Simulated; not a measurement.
Timings for CH3GeO: r²SCAN, CCSD(T) and more

CH3GeO (SMILES [CH2][O][GeH]) has 6 atoms, and is taken here as neutral and with spin multiplicity 2. A run at the CCSD(T)/def2-SVP level (75 basis functions) took 45 s, on 1 thread of an AMD EPYC (Zen 3). Every run below took under a minute.

Neighbour distances: Ge–O 1.90 Å, C–O 1.29 Å, Ge–H 1.60 Å, C–H 1.10 Å. Single points, run with an electronic-structure code. Settings: unrestricted. Hardware for each run: 1 thread of an AMD EPYC (Zen 3).

Method   Basis                       Energy (hartree)  Correlation energy (hartree)  Dipole (D)  Wall time  Notes
PBE0     def2-TZVPD (158 functions)  −2191.71782       –                             1.26        24 s       also forces
MP2      def2-TZVPP (152 functions)  −2190.43612       −0.61559                      –           26 s       11 frozen orbitals
CCSD(T)  def2-SVP (75 functions)     −2189.97751       −0.56030                      –           45 s       11 frozen orbitals

No ratio to PBE0/def2-TZVPD is drawn for MP2/def2-TZVPP or CCSD(T)/def2-SVP, since the runs differ in settings. The T1 diagnostic reaches 0.046, so coupled cluster is less dependable here than usual.

Another geometry was used too. Neighbour distances: Ge–O 1.83 Å, C–O 1.31 Å, Ge–H 1.64 Å, C–H 1.08 Å. Single point, run with an electronic-structure code. Settings: def2-SVP (75 functions); unrestricted; no search from other starts. r²SCAN-D4 took 7.5 s on 1 thread of an AMD EPYC (Zen 3). Result: energy −2191.64672 hartree.

The CCSD(T)/def2-SVP run was launched with:
    dft run input.yaml --threads 1 --pin off --max-ram 2610MiB --events-out events.jsonl --progress --plain --runs-dir runs

Each time is the wall time of a single run on a shared host, where other jobs can slow it. The program was a development build of December 2026, and later builds may differ in speed. Unless noted, its times include a search for a lower state from other starts. Results belong to these settings; their convergence is not shown here.
